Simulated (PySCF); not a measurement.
# C4H11B2F4N: results and run times by method

C4H11B2F4N (SMILES C[N+](C)(C)[B-](F)(F)CB(F)F) has 22 atoms, and is taken here as neutral and with spin multiplicity 1. A run at the HSE06/ma-def2-SVP level (253 basis functions) finished in 75 s in PySCF, on 1 thread of an Arm Neoverse V2. Every run below took under five minutes.

Neighbour distances include: B–F 1.33 to 1.39 Å, C–N 1.47 to 1.48 Å, B–N 1.69 Å, B–C 1.54 to 1.62 Å. Single points, run with PySCF 2.14.0 (with in-house routines). Settings: density fitting. Each run used 1 thread of an Arm Neoverse V2.

| Method | Basis | Energy (hartree) | HOMO–LUMO gap (eV) | Dipole (D) | Wall time |
| --- | --- | --- | --- | --- | --- |
| r²SCAN | def2-SV(P) (176 functions) | −662.29586 | 7.38 | 5.29 | 38 s |
| HSE06 | ma-def2-SVP (253 functions) | −662.03660 | 7.77 | 5.39 | 75 s |
| ωB97X-D3(BJ) | ma-def2-SVP (253 functions) | −662.86784 | 12.26 | 5.42 | 29 s |

No ratio to r²SCAN/def2-SV(P) is drawn for HSE06/ma-def2-SVP or ωB97X-D3(BJ)/ma-def2-SVP, since the runs differ in settings.

Times are wall-clock times, each measured once on a shared host, where other jobs can slow it. Results belong to these settings; their convergence is not shown here.
